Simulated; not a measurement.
# Timings for V2AsP: PBEsol and r²SCAN

The system is a crystal of composition V2AsP. A relaxation of cell and atoms at the r²SCAN level (4 atoms, 12×12×12 k mesh) needed 27 min, on 1 thread of an Intel Xeon at 2.7 GHz.

Starting cell: 4 atoms, space group R3m, edges of 6.849 Å, angles of 33.3°, 21.57 Å³ per atom. Relaxation of cell and atoms, run with an electronic-structure code. Further output: populations. Settings: plane waves to 500 eV with PAW; a 12×12×12 k mesh; spin-polarised. r²SCAN took 27 min on 1 thread of an Intel Xeon at 2.7 GHz. Result: relaxed volume 21.49 Å³/atom, gap 0.09 eV, net moment 4.00 μB.

Starting cell: 4 atoms, space group R3m, edges of 7.382 Å, angles of 33.5°, 27.35 Å³ per atom. Relaxation of cell and atoms, run with an electronic-structure code. Further output: populations. Settings: plane waves to 420 eV with PAW; a 6×6×6 k mesh; spin-polarised. PBEsol took 69 s on 1 thread of an Intel Xeon 6975P-C (Granite Rapids). Result: relaxed volume 20.41 Å³/atom, no gap, net moment 3.71 μB.

The r²SCAN run was launched with `dft run input.yaml --threads 1 --pin off --max-ram 2560MiB --backend cpu --events-out ev --progress --plain --runs-dir out`.

Each time is the wall time of a single run on a host shared with other jobs, which makes it rough. The program was a development build of December 2026, and later builds may differ in speed. With spin, its times can include a search for a lower state. Gaps are read on the k mesh, which can miss the band edges. Some runs may not have reached the lowest state. The results hold for the settings shown, and need not be converged.
